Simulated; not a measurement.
# C3H10ClPSi: results and run times by method

C3H10ClPSi (SMILES CC(Cl)C[SiH2]P) has 16 atoms, and is taken here as neutral and with spin multiplicity 1. A run at the CCSD(T)/def2-SVP level (146 basis functions) needed 18 s, on 4 threads of an Arm Neoverse V2.

Neighbour distances include: Si–P 2.28 Å, C–Cl 1.84 Å, Si–C 1.91 Å, C–C 1.52 to 1.53 Å. Single points, run with an electronic-structure code. Hardware for each run: 4 threads of an Arm Neoverse V2.

| Method | Basis | Energy (hartree) | Correlation energy (hartree) | Wall time | Notes |
| --- | --- | --- | --- | --- | --- |
| MP2 | def2-TZVPP (359 functions) | −1209.68425 | −1.00329 | 8.4 s | 18 frozen orbitals |
| CCSD(T) | def2-SVP (146 functions) | −1209.08197 | −0.90655 | 18 s | 18 frozen orbitals |

No ratio is drawn from the two times, since the runs differ in settings.

Another geometry was used too. Neighbour distances include: Si–P 2.24 Å, C–Cl 1.79 Å, Si–C 1.91 Å, C–C 1.52 Å. Single point, computed with an electronic-structure code. Settings: def2-SVP (146 functions); no search from other starts. r²SCAN-D4 took 1.8 s on 4 threads of an Arm Neoverse V2. Result: energy −1210.80824 hartree.

The CCSD(T)/def2-SVP run was launched with `dft run input.yaml --threads 4 --pin off --max-ram 7830MiB --events-out events.jsonl --progress --plain --runs-dir runs`.

Each time is the wall time of a single run on a shared host, where other jobs can slow it. The times of the program are those of a development build of December 2026. Unless noted, its times include a search for a lower state from other starts. Results belong to these settings; their convergence is not shown here.
